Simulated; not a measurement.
# How long does HSE06 take for InSi31?

The system is a supercell of composition InSi31. A run at the HSE06 level (32 atoms, 1×1×1 shifted k mesh) needed 22 s, on one NVIDIA H100 GPU and 2 threads of an AMD EPYC 7R13 (Zen 3), building on an earlier run.

Cell: 32 atoms, edges of 9.474 Å, angles of 109.5°, 20.46 Å³ per atom. Single points with forces, run with an electronic-structure code. Settings: a 1×1×1 shifted k mesh; spin-polarised; total moment held. Each one ran with one NVIDIA H100 GPU and 2 threads of an AMD EPYC 7R13 (Zen 3).
- PBE (plane waves to 550 eV with PAW (an earlier set)): 2.0 s; gap 0.18 eV, largest force 0.018 eV/Å, net moment 1.00 μB
- r²SCAN (plane waves to 500 eV with PAW (an earlier set)): 2.3 s; gap 0.30 eV, largest force 0.061 eV/Å, net moment 1.00 μB
- HSE06 (plane waves to 420 eV with PAW (an earlier set); started from an earlier run; also populations, field gradients and analysis of states): 22 s; largest force 0.125 eV/Å

No ratio to PBE is drawn for r²SCAN or HSE06, since the runs differ in settings. At one k point in this cell, the results of HSE06 may be off.

Another structure of this composition, at the start: 32 atoms, edges of 9.429 Å, angles of 109.5°, 20.16 Å³ per atom. Relaxation of the atoms, run with an electronic-structure code. Further output: populations and fields on a grid. Settings: plane waves to 500 eV with PAW; a 2×2×2 shifted k mesh; spin-polarised. r²SCAN took 6.6 min on 8 threads of an AMD EPYC (Zen 3). Result: no gap.

The r²SCAN (relaxation) run was launched with `dft run input.yaml --threads 8 --pin off --max-ram 20480MiB --backend cpu --events-out ev --progress --plain --runs-dir out`.

Each time is the wall time of a single run on a host shared with other jobs, which makes it rough. Other jobs may have used the GPU too. The times of the program are those of a development build of December 2026. With spin, its times can include a search for a lower state. Gaps lie between the cell's highest filled and lowest empty level on the k mesh. The 1×1×1 mesh is coarse, and a denser one would cost more. Some runs may not have reached the lowest state. Results belong to these settings; their convergence is not shown here.
